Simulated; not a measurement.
# Timings for Ga2SiH3F: HF and r²SCAN

Ga2SiH3F has 7 atoms, and is taken here as neutral and with spin multiplicity 1. A run at the r²SCAN-D4/def2-SVP level (111 basis functions) took 3.6 s, on 2 threads of an AMD EPYC 7R43 (Zen 3).

Neighbour distances: Ga–Si 2.50 Å, Ga–F 1.96 Å, Ga–H 1.79 Å, Si–H 1.52 to 1.55 Å. No bond of normal length joins GaF and GaSiH3, which come within 2.39 Å. Single points, computed with an electronic-structure code. Hardware for each run: 2 threads of an AMD EPYC 7R43 (Zen 3).
- r²SCAN-D4 (def2-SVP, 111 functions; no search from other starts): 3.6 s; energy −4240.10138 hartree, HOMO–LUMO gap 3.03 eV
- HF (STO-3G, 53 functions): 4.5 s; energy −4186.96054 hartree

No ratio is drawn from the two times, since the runs differ in settings.

The r²SCAN-D4/def2-SVP run was launched with `dft run input.yaml --threads 2 --pin off --max-ram 4350MiB --events-out events.jsonl --progress --plain --runs-dir runs`.

Times are wall-clock times, each measured once on a host shared with other jobs, which makes it rough. The program was a development build of December 2026, and later builds may differ in speed. Unless noted, its times include a search for a lower state from other starts. The results hold for the settings shown, and need not be converged.
